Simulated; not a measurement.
# CH5AlBF at 6 levels of theory: results, times and hardware

CH5AlBF has 9 atoms, and is taken here as neutral and with spin multiplicity 1. A run at the CCSD(T)/def2-TZVPP level (205 basis functions) finished in 51 s, on 2 threads of an AMD EPYC 7R32.

Neighbour distances include: Al–F 1.65 Å, Al–C 1.97 Å, B–C 1.51 Å, Al–H 1.57 Å. Single points, run with an electronic-structure code. Settings: def2-TZVPP (205 functions). Hardware for each run: 2 threads of an AMD EPYC 7R32.

| Method | Energy (hartree) | Correlation energy (hartree) | HOMO–LUMO gap (eV) | Wall time | Notes |
| --- | --- | --- | --- | --- | --- |
| PBE-D4 | −408.03808 | – | – | 1.9 s |  |
| r²SCAN-D4 | −408.26393 | – | – | 3.6 s |  |
| B3LYP-D4 | −408.42078 | – | – | 2.5 s |  |
| PBE0-D4 | −408.07807 | – | 6.72 | 2.7 s |  |
| ωB97M-V | −408.29245 | – | – | 7.5 s |  |
| CCSD(T) | −407.63067 | −0.66458 | – | 51 s | 8 frozen orbitals |

With matching settings and hardware, r²SCAN-D4 took about 1.8 times as long as PBE-D4, ωB97M-V about 3.9 times and CCSD(T) about 26 times.

The CCSD(T) run was launched with `dft run in.yaml --threads 2 --pin off --events-out ev --progress --plain --max-ram 4352MiB`.

Times are wall-clock times, each measured once on a shared host, where other jobs can slow it. The program was a development build of December 2026, and later builds may differ in speed. Unless noted, its times include a search for a lower state from other starts. Results belong to these settings; their convergence is not shown here.
